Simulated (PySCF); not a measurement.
# What PBE and B3LYP cost for C6H7BO2S

C6H7BO2S (SMILES OB(O)c1ccc(S)cc1) has 17 atoms, and is taken here as neutral and with spin multiplicity 1. An NMR calculation at the B3LYP/pcSseg-1 level (212 basis functions) took 63 s in PySCF, on 1 thread of an Intel Xeon at 2.3 GHz. Every run below took under five minutes.

Neighbour distances include: C–S 1.77 Å, B–O 1.35 to 1.36 Å, C–C 1.38 to 1.40 Å, B–C 1.58 Å. NMR calculations, computed with PySCF 2.14.0 (with in-house routines). Settings: pcSseg-1 (212 functions); density fitting. Each run used 1 thread of an Intel Xeon at 2.3 GHz.

| Method | Mean C shielding (ppm) | Mean H shielding (ppm) | HOMO–LUMO gap (eV) | Wall time |
| --- | --- | --- | --- | --- |
| PBE | 48.8 | 25.63 | 3.80 | 2.5 min |
| B3LYP | 44.8 | 25.83 | 5.25 | 63 s |
| PBE0 | 50.6 | 25.58 | 5.62 | 80 s |

No ratio to PBE is drawn for B3LYP or PBE0, because of possibly different loads on the hosts. A busy host probably lengthened the runs of PBE, B3LYP and PBE0.

Times are wall-clock times, each measured once on a host shared with other jobs, which makes it rough. The results hold for the settings shown, and need not be converged.
